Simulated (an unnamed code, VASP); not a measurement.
# The cost of calculations on AlP

The system is a crystal of composition AlP. A relaxation of cell and atoms at the HSE06 level (2 atoms, 5×5×5 k mesh) took 28 s in the unnamed code, on one NVIDIA H100 GPU and 2 threads of an AMD EPYC 7R13 (Zen 3).

Starting cell: 2 atoms, space group Pm-3m, edges of 3.118 Å, angles of 90°, 15.16 Å³ per atom. Relaxations of cell and atoms, run with the unnamed code. Settings: no spin polarisation.

| Method | Basis | k mesh | Relaxed volume (Å³/atom) | Gap (eV) | Wall time | Hardware | Notes |
| --- | --- | --- | --- | --- | --- | --- | --- |
| r²SCAN | PAW, 500 eV | 8×8×8 | 14.87 | none | 5.3 s | 2 threads, Arm Neoverse N1 |  |
| HF | PAW, 420 eV | 5×5×5 | 15.99 | none | 77 s | 1 × NVIDIA H100 + 2 threads, AMD EPYC 7R13 (Zen 3) |  |
| HSE06 | PAW, 420 eV | 5×5×5 | 14.76 | none | 28 s | 1 × NVIDIA H100 + 2 threads, AMD EPYC 7R13 (Zen 3) | also fields on a grid |
| PBE0 | PAW, 420 eV | 5×5×5 | 14.86 | none | 43 s | 1 × NVIDIA H100 + 2 threads, AMD EPYC 7R13 (Zen 3) | also fields on a grid |
| PBEsol0 | PAW, 420 eV | 5×5×5 | 14.66 | none | 14 s | 1 × NVIDIA H100 + 2 threads, AMD EPYC 7R13 (Zen 3) |  |

No ratio to r²SCAN is drawn for HSE06, PBE0 or PBEsol0, since the runs differ in hardware and settings.

The cell is the same as at the start above. Single points, computed with VASP 6.6.1. Settings: no spin polarisation.

| Method | Basis | k mesh | Gap (eV) | Pressure (GPa) | Hardware |
| --- | --- | --- | --- | --- | --- |
| PBE | PAW (Al, P), 520 eV | 18×18×18 | none | −0.1 | 1 MPI rank, AMD EPYC 7R13 (Zen 3) |
| PBE0 | PAW (Al, P), 400 eV | 5×5×5 | none | −2.6 | 1 MPI rank, Intel Xeon Platinum 8488C (Sapphire Rapids) |

Each step of the PBE0 (VASP) run was launched with `mpirun -np 1 vasp_std > vasp.out`.

Each time is the wall time of a single run on a host shared with other jobs, which makes it rough. Other jobs may have used the GPU too. The times of the unnamed code are those of a development build of December 2026. The results hold for the settings shown, and need not be converged.
